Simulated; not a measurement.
# B2GeH4Cl2 at 2 levels of theory: results, times and hardware

B2GeH4Cl2 (SMILES BB[Cl+][GeH-][Cl]) has 9 atoms, and is taken here as neutral and with spin multiplicity 1. A run at the r²SCAN-D4/def2-SVP level (116 basis functions) needed 2.2 s, on 2 threads of an Intel Xeon Platinum 8488C (Sapphire Rapids).

Neighbour distances include: Ge–Cl 2.19 to 2.62 Å, B–Cl 1.72 Å, B–B 1.63 Å, Ge–H 1.69 Å. Single points, run with an electronic-structure code. Each one ran with 2 threads of an Intel Xeon Platinum 8488C (Sapphire Rapids).

| Method | Basis | Energy (hartree) | HOMO–LUMO gap (eV) | Wall time | Notes |
| --- | --- | --- | --- | --- | --- |
| r²SCAN-D4 | def2-SVP (116 functions) | −3048.80075 | 2.44 | 2.2 s | no search from other starts |
| HF | STO-3G (50 functions) | −3011.97297 | – | 0.38 s |  |

No ratio is drawn from the two times, since the runs differ in settings.

The r²SCAN-D4/def2-SVP run was launched with `dft run input.yaml --threads 2 --pin off --max-ram 4350MiB --events-out events.jsonl --progress --plain --runs-dir runs`.

Each time is the wall time of a single run on a shared host, where other jobs can slow it. The program was a development build of December 2026, and later builds may differ in speed. Unless noted, its times include a search for a lower state from other starts. Results belong to these settings; their convergence is not shown here.
